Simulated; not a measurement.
# Fe2As at 2 levels of theory: results, times and hardware

The system is a crystal of composition Fe2As. A relaxation of cell and atoms at the r²SCAN level (6 atoms, 6×6×4 k mesh) needed 4.0 min, on 4 threads of an Arm Neoverse V1. Every run below took under five minutes.

Starting cell: 6 atoms, space group P4/nmm, edges of 3.627, 3.627 and 5.973 Å, angles of 90°, 13.10 Å³ per atom. Relaxations of cell and atoms, run with an electronic-structure code.
- PBE (plane waves to 420 eV with PAW; 12×12×8 mesh; no spin polarisation): 3.6 min on 1 thread of an Arm Neoverse V2; relaxed volume 12.21 Å³/atom, no gap
- r²SCAN (plane waves to 500 eV with PAW; 6×6×4 mesh; spin-polarised; also populations): 4.0 min on 4 threads of an Arm Neoverse V1; relaxed volume 13.95 Å³/atom, no gap, net moment 10.97 μB

No cost ratio is given, since the runs differ in hardware and settings.

The r²SCAN run was launched with `dft run input.yaml --threads 4 --pin off --max-ram 10240MiB --backend cpu --events-out ev --progress --plain --runs-dir out`.

Each time is the wall time of a single run on a shared host, where other jobs can slow it. The times of the program are those of a development build of December 2026. With spin, its times can include a search for a lower state. Some runs may not have reached the lowest state. The results hold for the settings shown, and need not be converged.
